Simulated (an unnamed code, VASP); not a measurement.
# What r²SCAN cost for BePb2P2

The system is a crystal of composition BePb2P2. A relaxation of cell and atoms at the r²SCAN+rVV10 level (10 atoms, 6×6×6 k mesh) finished in 1.9 min in the unnamed code, on 4 threads of an Arm Neoverse V1.

Starting cell: 10 atoms, space group I4/mcm, edges of 7.297 Å, angles of 97.8°, 97.8° and 136.9°, 24.70 Å³ per atom. Relaxation of cell and atoms, computed with the unnamed code. Further output: fields on a grid. Settings: plane waves to 500 eV with PAW; a 6×6×6 k mesh; no spin polarisation. r²SCAN+rVV10 took 1.9 min on 4 threads of an Arm Neoverse V1. Result: relaxed volume 25.22 Å³/atom, no gap.

The cell is the same as at the start above. Single point with forces and stress, run with VASP 6.6.1. Settings: plane waves to 600 eV with PAW (Be, P, Pb_d); a 4×4×4 k mesh; no spin polarisation; PBEsol. Result: no gap, pressure 0.0 GPa.

The r²SCAN+rVV10 run was launched with `dft run input.yaml --threads 4 --pin off --max-ram 4608MiB --backend cpu --events-out ev --progress --plain --runs-dir out`.

Each time is the wall time of a single run on a host shared with other jobs, which makes it rough. The times of the unnamed code are those of a development build of December 2026. The results hold for the settings shown, and need not be converged.
